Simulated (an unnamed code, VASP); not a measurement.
# How long does r²SCAN take for Li2Cr2H4O9?

The system is a periodic cell of composition Li2Cr2H4O9. A run at the r²SCAN level (34 atoms, 4×4×2 k mesh) needed 6.7 min in VASP, on one NVIDIA H100 GPU and 4 MPI ranks on an AMD EPYC 7R13 (Zen 3).

Cell: 34 atoms, space group C2/c, edges of 5.466, 5.466 and 12.973 Å, angles of 94.4°, 94.4° and 91.7°, 11.33 Å³ per atom. Single point with forces, stress and field gradients, computed with VASP 6.6.1. Settings: plane waves to 720 eV with PAW (Cr_pv, H, Li_sv, O); a 4×4×2 k mesh; no spin polarisation. r²SCAN took 6.7 min on one NVIDIA H100 GPU and 4 MPI ranks on an AMD EPYC 7R13 (Zen 3). Result: gap 2.82 eV, pressure −3.0 GPa, largest force 0.395 eV/Å.

The time of r²SCAN includes a first step with PBE, which took 2.8 min. A busy host probably lengthened the run of r²SCAN.

Starting cell: 34 atoms, space group C2/c, edges of 5.466, 5.466 and 12.973 Å, angles of 94.4°, 94.4° and 91.7°, 11.33 Å³ per atom. Relaxation of the atoms, computed with the unnamed code. Further output: populations and field gradients. Settings: plane waves to 420 eV with PAW; a 4×4×2 k mesh; no spin polarisation. PBE result: gap 2.58 eV.

Each step of the r²SCAN run was launched with `mpirun -np 4 vasp_std > vasp.out`.

Times are wall-clock times, each measured once on a shared host, where other jobs can slow it. Other jobs may have used the GPU too. Gaps are read on the k mesh, which can miss the band edges. Results belong to these settings; their convergence is not shown here.
